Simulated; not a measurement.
# C2H9InO: results and run times by method

C2H9InO has 13 atoms, and is taken here with a charge of +1 and with spin multiplicity 2. A run at the RPA@PBE0/def2-TZVP level (197 basis functions) finished in 8.5 s, on 4 threads of an Intel Xeon at 2.6 GHz. Every run below took under ten seconds.

Neighbour distances: In–O 2.37 Å, C–O 1.42 Å, In–H 1.74 Å, C–H 1.10 to 1.11 Å. Single points, run with an electronic-structure code. Settings: def2-TZVP (197 functions); unrestricted; no search from other starts; core potential. Hardware for each run: 4 threads of an Intel Xeon at 2.6 GHz.

| Method | Energy (hartree) | Correlation energy (hartree) | Wall time | Notes |
| --- | --- | --- | --- | --- |
| PBE-D4 | −346.45896 | – | 3.3 s | started from an earlier run |
| r²SCAN-D4 | −346.63326 | – | 9.5 s | started from an earlier run |
| PBE0-D4 | −346.46471 | – | 7.5 s | started from an earlier run |
| RPA@PBE0 | −345.97009 | −1.28786 | 8.5 s | 7 frozen orbitals |

No ratio to PBE-D4 is drawn for r²SCAN-D4, PBE0-D4 or RPA@PBE0, because of different settings or a start from an earlier run.

The RPA@PBE0 run was launched with `dft run in.yaml --threads 4 --pin off --events-out ev --progress --plain --max-ram 3916MiB`.

Each time is the wall time of a single run on a host shared with other jobs, which makes it rough. The program was a development build of December 2026, and later builds may differ in speed. The results hold for the settings shown, and need not be converged.
